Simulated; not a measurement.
# CH3BGe: results and run times by method

CH3BGe has 6 atoms, and is taken here as neutral and with spin multiplicity 1. A run at the CCSD(T)/def2-TZVPP level (152 basis functions) finished in 24 s, on 2 threads of an Arm Neoverse V1. Every run below took under a minute.

Neighbour distances: Ge–C 1.75 Å, B–C 1.35 Å, Ge–H 1.53 Å, B–H 1.17 Å. Single points, computed with an electronic-structure code. Settings: def2-TZVPP (152 functions). Each one ran with 2 threads of an Arm Neoverse V1.
- PBE-D4: 1.4 s; energy −2141.25570 hartree
- r²SCAN-D4: 3.1 s; energy −2141.61166 hartree
- B3LYP-D4: 2.0 s; energy −2141.72699 hartree
- PBE0-D4: 1.8 s; energy −2141.31400 hartree, HOMO–LUMO gap 3.76 eV
- ωB97M-V: 6.5 s; energy −2141.51065 hartree
- CCSD(T) (11 frozen orbitals): 24 s; energy −2140.10665 hartree, correlation energy −0.54212 hartree

On like hardware and at like settings, r²SCAN-D4 took about 2.3 times as long as PBE-D4, ωB97M-V about 4.8 times and CCSD(T) about 17 times.

The CCSD(T) run was launched with `dft run in.yaml --threads 2 --pin off --events-out ev --progress --plain --max-ram 4352MiB`.

Times are wall-clock times, each measured once on a host shared with other jobs, which makes it rough. The times of the program are those of a development build of December 2026. Unless noted, its times include a search for a lower state from other starts. The results hold for the settings shown, and need not be converged.
